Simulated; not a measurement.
# C4H4F4O: results and run times by method

C4H4F4O (SMILES O=C(F)CCC(F)(F)F) has 13 atoms, and is taken here as neutral and with spin multiplicity 1. A run at the CCSD(T)/def2-SVP level (146 basis functions) took 59 s, on 4 threads of an Arm Neoverse V1. Every run below took under a minute.

Neighbour distances: C–F 1.34 to 1.35 Å, C–O 1.19 Å, C–C 1.50 to 1.53 Å, C–H 1.10 Å. Single points, run with an electronic-structure code. Each run used 4 threads of an Arm Neoverse V1.

| Method | Basis | Energy (hartree) | Correlation energy (hartree) | Wall time | Notes |
| --- | --- | --- | --- | --- | --- |
| MP2 | def2-TZVPP (335 functions) | −628.58936 | −1.86372 | 9.3 s | 9 frozen orbitals |
| CCSD(T) | def2-SVP (146 functions) | −627.48326 | −1.52109 | 59 s | 9 frozen orbitals |

No cost ratio is given, since the runs differ in settings.

Another geometry was used too. Neighbour distances: C–F 1.34 to 1.36 Å, C–O 1.18 Å, C–C 1.49 to 1.53 Å, C–H 1.09 Å. Single point, run with an electronic-structure code. Settings: def2-SVP (146 functions); no search from other starts. r²SCAN-D4 took 2.0 s on 4 threads of an Arm Neoverse V1. Result: energy −628.69631 hartree.

The CCSD(T)/def2-SVP run was launched with `dft run input.yaml --threads 4 --pin off --max-ram 7830MiB --events-out events.jsonl --progress --plain --runs-dir runs`.

Times are wall-clock times, each measured once on a host shared with other jobs, which makes it rough. The times of the program are those of a development build of December 2026. Unless noted, its times include a search for a lower state from other starts. Results belong to these settings; their convergence is not shown here.
